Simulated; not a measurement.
# What PBE and PBE0 cost for Pb3Se3

Pb3Se3 has 6 atoms, and is taken here with a charge of +1 and with spin multiplicity 2. A run at the PBE0-D4/def2-TZVP level (294 basis functions) finished in 88 s, on 4 threads of an Arm Neoverse V2.

Neighbour distances: Pb–Pb 3.39 Å, Pb–Se 2.70 to 2.96 Å. Single points, computed with an electronic-structure code. Settings: def2-TZVP (294 functions); unrestricted; no search from other starts; core potential. Each one ran with 4 threads of an Arm Neoverse V2.

| Method | Energy (hartree) | Wall time | Notes |
| --- | --- | --- | --- |
| PBE-D4 | −7782.37542 | 42 s | started from an earlier run |
| r²SCAN-D4 | −7783.57160 | 1.7 min | started from an earlier run |
| PBE0-D4 | −7782.49031 | 88 s |  |

No ratio to PBE-D4 is drawn for r²SCAN-D4 or PBE0-D4, because of different settings or a start from an earlier run.

The PBE0-D4 run was launched with `dft run in.yaml --threads 4 --pin off --events-out ev --progress --plain --max-ram 6963MiB`.

Times are wall-clock times, each measured once on a host shared with other jobs, which makes it rough. The program was a development build of December 2026, and later builds may differ in speed. Results belong to these settings; their convergence is not shown here.
